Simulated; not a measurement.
# CH2FSi2: results and run times by method

CH2FSi2 (SMILES [CH2][Si](F)=[Si]) has 6 atoms, and is taken here as neutral and with spin multiplicity 2. A run at the r²SCAN-D4/def2-SVP level (74 basis functions) finished in 9.9 s, on 1 thread of an Arm Neoverse V1. Every run below took under a minute.

Neighbour distances: Si–Si 2.24 Å, Si–F 1.68 Å, Si–C 1.77 Å, C–H 1.08 Å. Single points, computed with an electronic-structure code. Settings: unrestricted. Hardware for each run: 1 thread of an Arm Neoverse V1.

| Method | Basis | Energy (hartree) | Wall time | Notes |
| --- | --- | --- | --- | --- |
| r²SCAN-D4 | def2-SVP (74 functions) | −717.63405 | 9.9 s | no search from other starts |
| HF | STO-3G (30 functions) | −707.65452 | 1.1 s |  |

No cost ratio is given, since the runs differ in settings. ⟨S²⟩ of the unrestricted determinant reaches 1.31, against 0.75 for a pure spin state.

The r²SCAN-D4/def2-SVP run was launched with `dft run input.yaml --threads 1 --pin off --max-ram 2610MiB --events-out events.jsonl --progress --plain --runs-dir runs`.

Each time is the wall time of a single run on a host shared with other jobs, which makes it rough. The times of the program are those of a development build of December 2026. Unless noted, its times include a search for a lower state from other starts. The results hold for the settings shown, and need not be converged.
